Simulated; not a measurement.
# C2H9B7: results and run times by method

C2H9B7 has 18 atoms, and is taken here as neutral and with spin multiplicity 1. A run at the CCSD(T)/def2-SVP level (171 basis functions) took 49 s, on 4 threads of an Intel Xeon Platinum 8375C (Ice Lake), building on an earlier run.

Neighbour distances include: C–C 1.59 Å, B–C 1.62 to 1.89 Å, B–B 1.70 to 1.96 Å, C–H 1.09 Å. Single points, computed with an electronic-structure code. Settings: no search from other starts. Each run used 4 threads of an Intel Xeon Platinum 8375C (Ice Lake).

| Method | Basis | Energy (hartree) | Correlation energy (hartree) | HOMO–LUMO gap (eV) | Dipole (D) | Wall time | Notes |
| --- | --- | --- | --- | --- | --- | --- | --- |
| BLYP-D4 | def2-TZVP (333 functions) | −255.51704 | – | 3.94 | – | 7.0 s | started from an earlier run |
| PBE-D4 | def2-TZVP (333 functions) | −255.28697 | – | 3.91 | 3.41 | 8.0 s | started from an earlier run; also forces |
| r²SCAN-D4 | def2-TZVP (333 functions) | −255.50732 | – | 4.27 | – | 10 s | started from an earlier run |
| HF | STO-3G (54 functions) | −250.59225 | – | 13.37 | – | 0.55 s |  |
| BHLYP-D4 | def2-TZVP (333 functions) | −255.50832 | – | 7.74 | – | 10 s | started from an earlier run |
| HSE06-D4 | def2-TZVP (333 functions) | −255.32662 | – | 5.04 | – | 9.5 s | started from an earlier run |
| PBE0-D4 | def2-TZVP (333 functions) | −255.34723 | – | 5.81 | – | 14 s | started from an earlier run |
| MP2 | def2-TZVP (333 functions) | −254.86893 | −1.11420 | – | – | 14 s | 9 frozen orbitals; started from an earlier run |
| CCSD(T) | def2-SVP (171 functions) | −254.55211 | −1.05313 | – | – | 49 s | 9 frozen orbitals; started from an earlier run |

No ratio to PBE-D4/def2-TZVP is drawn for the higher levels, since the runs differ in settings.

The CCSD(T)/def2-SVP run was launched with `dft run in.yaml --threads 4 --pin off --events-out ev --progress --plain --max-ram 4787MiB`.

Each time is the wall time of a single run on a host shared with other jobs, which makes it rough. The program was a development build of December 2026, and later builds may differ in speed. The results hold for the settings shown, and need not be converged.
